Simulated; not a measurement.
# C3H6F2O2Se: results and run times by method

C3H6F2O2Se (SMILES CC(F)(F)[Se](C)(=O)=O) has 14 atoms, and is taken here as neutral and with spin multiplicity 1. A run at the CCSD(T)/def2-SVP level (160 basis functions) finished in 96 s, on 4 threads of an Arm Neoverse V1. Every run below took under five minutes.

Neighbour distances include: Se–O 1.62 Å, C–Se 1.95 to 2.04 Å, C–F 1.35 Å, C–C 1.50 Å. Single points, computed with an electronic-structure code. Each one ran with 4 threads of an Arm Neoverse V1.
- MP2 (def2-TZVPP, 349 functions; 16 frozen orbitals): 14 s; energy −2867.39819 hartree, correlation energy −1.78465 hartree
- CCSD(T) (def2-SVP, 160 functions; 16 frozen orbitals): 96 s; energy −2866.20689 hartree, correlation energy −1.49529 hartree

No ratio is drawn from the two times, since the runs differ in settings.

Another geometry was used too. Neighbour distances include: Se–O 1.57 Å, C–Se 1.93 to 2.01 Å, C–F 1.35 Å, C–C 1.50 Å. Single point, computed with an electronic-structure code. Settings: def2-SVP (160 functions); no search from other starts. r²SCAN-D4 took 2.3 s on 4 threads of an Arm Neoverse V1. Result: energy −2868.61881 hartree.

The CCSD(T)/def2-SVP run was launched with `dft run input.yaml --threads 4 --pin off --max-ram 7830MiB --events-out events.jsonl --progress --plain --runs-dir runs`.

Times are wall-clock times, each measured once on a host shared with other jobs, which makes it rough. The times of the program are those of a development build of December 2026. Unless noted, its times include a search for a lower state from other starts. The results hold for the settings shown, and need not be converged.
